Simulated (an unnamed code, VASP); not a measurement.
# Timings for KCdF3: HSE06 and more

The system is a crystal of composition KCdF3. A run at the HSE06 level (20 atoms, 4×2×4 k mesh) finished in 4.2 min in the unnamed code, on 6 threads of an Intel Xeon 6975P-C (Granite Rapids).

Cell: 20 atoms, space group Pnma, edges of 6.185, 8.637 and 6.061 Å, angles of 90°, 16.19 Å³ per atom. Single points with forces, stress, DOS, Bader charges, populations and fields on a grid, run with the unnamed code. Settings: no spin polarisation. Each run used 6 threads of an Intel Xeon 6975P-C (Granite Rapids).
- r²SCAN (plane waves to 500 eV with PAW (an earlier set); 6×4×6 mesh; also bands on a path): 55 s; gap 4.10 eV, pressure 0.0 GPa, largest force 0.004 eV/Å
- HSE06 (plane waves to 420 eV with PAW (an earlier set); 4×2×4 mesh; also bands on a path): 4.2 min; gap 5.42 eV, pressure 1.2 GPa, largest force 0.020 eV/Å
- PBE0 (plane waves to 420 eV with PAW (an earlier set); 4×2×4 mesh): 2.0 min; gap 6.17 eV, pressure 1.1 GPa, largest force 0.020 eV/Å

No ratio to r²SCAN is drawn for HSE06 or PBE0, since the runs differ in settings.

Starting cell: 20 atoms, space group Pnma, edges of 6.103, 8.660 and 6.103 Å, angles of 90°, 16.13 Å³ per atom. Relaxation of cell and atoms, computed with the unnamed code. Settings: plane waves to 500 eV with PAW (an earlier set); a 4×4×4 k mesh; no spin polarisation. r²SCAN took 68 s on 6 threads of an Intel Xeon 6975P-C (Granite Rapids). Result: relaxed volume 16.19 Å³/atom, gap 4.10 eV.

Starting cell: 20 atoms, space group Pnma, edges of 6.181, 8.641 and 6.082 Å, angles of 90°, 16.24 Å³ per atom. Relaxation of cell and atoms, run with VASP 6.6.1. Settings: plane waves to 600 eV with PAW (Cd, F, K_sv); a 5×4×5 k mesh; no spin polarisation. LDA result: relaxed volume 15.23 Å³/atom, gap 3.23 eV.

The HSE06 run was launched with `dft run input.yaml --threads 6 --pin off --max-ram 14336MiB --backend cpu --events-out ev --progress --plain --runs-dir out`.

Times are wall-clock times, each measured once on a host shared with other jobs, which makes it rough. The unnamed code was a development build of December 2026, and later builds may differ in speed. Gaps are read on the k mesh, which can miss the band edges. Results belong to these settings; their convergence is not shown here.
